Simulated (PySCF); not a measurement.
# What PBE and B3LYP cost for C3H6O2Si

C3H6O2Si (SMILES C1=CO[SiH2]OC1) has 12 atoms, and is taken here as neutral and with spin multiplicity 1. An NMR calculation at the B3LYP/pcSseg-1 level (139 basis functions) needed 12 s in PySCF, on 1 thread of an Arm Neoverse V2. Every run below took under a minute.

Neighbour distances include: Si–O 1.65 to 1.68 Å, C–O 1.36 to 1.41 Å, C–C 1.34 to 1.50 Å, Si–H 1.48 to 1.49 Å. NMR calculations, run with PySCF 2.14.0 (with in-house routines). Settings: pcSseg-1 (139 functions); density fitting.

| Method | Mean C shielding (ppm) | Mean H shielding (ppm) | HOMO–LUMO gap (eV) | Wall time | Hardware |
| --- | --- | --- | --- | --- | --- |
| KT2 | 79.6 | 26.06 | 4.96 | 17 s | 1 thread, Arm Neoverse V2 |
| PBE | 72.1 | 26.02 | 5.00 | 16 s | 1 thread, Arm Neoverse V2 |
| B3LYP | 70.2 | 26.39 | 6.77 | 12 s | 1 thread, Arm Neoverse V2 |
| PBE0 | 76.5 | 26.24 | 7.21 | 17 s | 1 thread, Arm Neoverse N1 |

On like hardware and at like settings, B3LYP took about 0.73 times as long as PBE. A ratio under one can come from fewer iterations or a quieter host. No ratio to PBE is drawn for PBE0, since the runs differ in hardware.

Each time is the wall time of a single run on a shared host, where other jobs can slow it. Results belong to these settings; their convergence is not shown here.
